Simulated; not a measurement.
# The cost of calculations on C2H2F2Ga

C2H2F2Ga (SMILES C=[C](F)[Ga][F]) has 7 atoms, and is taken here as neutral and with spin multiplicity 2. A run at the r²SCAN-D4/def2-SVP level (98 basis functions) finished in 3.6 s, on 2 threads of an Intel Xeon Platinum 8488C (Sapphire Rapids). Every run below took under ten seconds.

Neighbour distances include: Ga–F 1.80 Å, Ga–C 2.21 Å, C–F 1.35 Å, C–C 1.31 Å. Single points, computed with an electronic-structure code. Settings: unrestricted. Hardware for each run: 2 threads of an Intel Xeon Platinum 8488C (Sapphire Rapids).
- r²SCAN-D4 (def2-SVP, 98 functions; no search from other starts): 3.6 s; energy −2201.32150 hartree
- HF (STO-3G, 40 functions): 5.7 s; energy −2172.96593 hartree

No ratio is drawn from the two times, since the runs differ in settings. ⟨S²⟩ of the unrestricted determinant reaches 0.95, against 0.75 for a pure spin state.

The r²SCAN-D4/def2-SVP run was launched with `dft run input.yaml --threads 2 --pin off --max-ram 4350MiB --events-out events.jsonl --progress --plain --runs-dir runs`.

Times are wall-clock times, each measured once on a shared host, where other jobs can slow it. The times of the program are those of a development build of December 2026. Unless noted, its times include a search for a lower state from other starts. Results belong to these settings; their convergence is not shown here.
